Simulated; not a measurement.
# What PBE and CCSD(T) cost for CH2AlO

CH2AlO has 5 atoms, and is taken here as neutral and with spin multiplicity 2. A run at the CCSD(T)/def2-TZVPP level (132 basis functions) finished in 30 s, on 2 threads of an Arm Neoverse V1.

Neighbour distances: Al–C 1.98 Å, C–O 1.36 Å, O–H 0.96 Å, C–H 1.10 Å. Single points, run with an electronic-structure code. Settings: def2-TZVPP (132 functions); unrestricted. Hardware for each run: 2 threads of an Arm Neoverse V1.

| Method | Energy (hartree) | Correlation energy (hartree) | Wall time | Notes |
| --- | --- | --- | --- | --- |
| PBE-D4 | −356.66432 | – | 3.2 s |  |
| r²SCAN-D4 | −356.83441 | – | 12 s |  |
| B3LYP-D4 | −356.95670 | – | 3.9 s |  |
| PBE0-D4 | −356.68506 | – | 4.1 s |  |
| ωB97M-V | −356.87083 | – | 9.0 s |  |
| CCSD(T) | −356.27048 | −0.47970 | 30 s | 7 frozen orbitals |

No ratio to PBE-D4 is drawn for the higher levels, because of different settings or searches for a lower state. ⟨S²⟩ of the unrestricted determinant reaches 0.92, against 0.75 for a pure spin state. The T1 diagnostic reaches 0.046, so coupled cluster is less dependable here than usual.

The CCSD(T) run was launched with `dft run in.yaml --threads 2 --pin off --events-out ev --progress --plain --max-ram 4352MiB`.

Each time is the wall time of a single run on a host shared with other jobs, which makes it rough. The program was a development build of December 2026, and later builds may differ in speed. Unless noted, its times include a search for a lower state from other starts. Results belong to these settings; their convergence is not shown here.
